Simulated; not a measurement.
# The cost of calculations on AsNH

AsNH has 3 atoms, and is taken here with a charge of +1 and with spin multiplicity 3, which need not be its ground state. A run at the CCSD(T)/def2-TZVPP level (93 basis functions) took 78 s, on 1 thread of an AMD EPYC 7R13 (Zen 3). Every run below took under five minutes.

Neighbour distances: As–N 1.93 Å, N–H 1.03 Å. Single points, computed with an electronic-structure code.

| Method | Basis | Energy (hartree) | Correlation energy (hartree) | Wall time | Hardware | Notes |
| --- | --- | --- | --- | --- | --- | --- |
| BLYP | def2-QZVPP (176 functions) | −2290.90525 | – | 37 s | 1 thread, Arm Neoverse V1 | unrestricted |
| PBE | def2-QZVPP (176 functions) | −2290.45559 | – | 34 s | 1 thread, Arm Neoverse V1 | unrestricted |
| B97M-V | def2-QZVPP (176 functions) | −2290.42202 | – | 2.5 min | 1 thread, Arm Neoverse V1 | unrestricted |
| r²SCAN | def2-QZVPP (176 functions) | −2290.80669 | – | 85 s | 1 thread, Arm Neoverse V1 | unrestricted |
| HF | def2-QZVPP (176 functions) | −2288.91160 | – | 1.7 min | 1 thread, Arm Neoverse V1 | unrestricted |
| B3LYP | def2-QZVPP (176 functions) | −2290.89292 | – | 33 s | 1 thread, Arm Neoverse V1 | unrestricted |
| PBE0 | def2-QZVPP (176 functions) | −2290.51031 | – | 40 s | 1 thread, Arm Neoverse V1 | unrestricted |
| ωB97M-V | def2-QZVPP (176 functions) | −2290.70340 | – | 1.7 min | 1 thread, Arm Neoverse V1 | unrestricted |
| B2PLYP | def2-QZVPP (176 functions) | −2290.40016 | – | 88 s | 1 thread, Arm Neoverse V1 | 15 frozen orbitals; unrestricted |
| CCSD(T) | def2-TZVPP (93 functions) | −2289.15697 | −0.30325 | 78 s | 1 thread, AMD EPYC 7R13 (Zen 3) | 15 frozen orbitals; restricted open-shell |

No ratio to PBE/def2-QZVPP is drawn for the higher levels, because of different hardware or settings or searches for a lower state. ⟨S²⟩ of the unrestricted determinant reaches 2.81, against 2.00 for a pure spin state. The T1 diagnostic reaches 0.049, so coupled cluster is less dependable here than usual.

The CCSD(T)/def2-TZVPP run was launched with `dft run in.yaml --threads 1 --pin off --events-out ev --progress --plain --max-ram 2560MiB --backend cpu`.

Times are wall-clock times, each measured once on a shared host, where other jobs can slow it. The times of the program are those of a development build of December 2026. Unless noted, its times include a search for a lower state from other starts. Results belong to these settings; their convergence is not shown here.
